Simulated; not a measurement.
# How long does r²SCAN take for VCd?

The system is a crystal of composition VCd. A run at the r²SCAN level (4 atoms, 6×6×2 k mesh) took 48 s, on 1 thread of an Arm Neoverse V1. Every run below took under five minutes.

Starting cell: 4 atoms, space group P4/nmm, edges of 2.812, 2.812 and 8.767 Å, angles of 90°, 17.33 Å³ per atom. Relaxation of cell and atoms, run with an electronic-structure code. Settings: plane waves to 420 eV with PAW; a 14×14×6 k mesh; no spin polarisation. PBEsol took 3.8 min on 1 thread of an Arm Neoverse N1. Result: relaxed volume 16.31 Å³/atom, no gap.

Another cell: 4 atoms, space group P4/nmm, edges of 2.838, 2.838 and 8.876 Å, angles of 90°, 17.87 Å³ per atom. Single point with forces, stress and populations, run with an electronic-structure code. Settings: plane waves to 500 eV with PAW; a 6×6×2 k mesh; spin-polarised. r²SCAN took 48 s on 1 thread of an Arm Neoverse V1. Result: no gap, pressure −5.1 GPa, largest force 0.587 eV/Å, net moment 2.40 μB.

The forces show that the atoms are well away from equilibrium.

The r²SCAN run was launched with `dft run input.yaml --threads 1 --pin off --max-ram 2560MiB --backend cpu --events-out ev --progress --plain --runs-dir out`.

Each time is the wall time of a single run on a shared host, where other jobs can slow it. The program was a development build of December 2026, and later builds may differ in speed. Some runs may not have reached the lowest state. The results hold for the settings shown, and need not be converged.
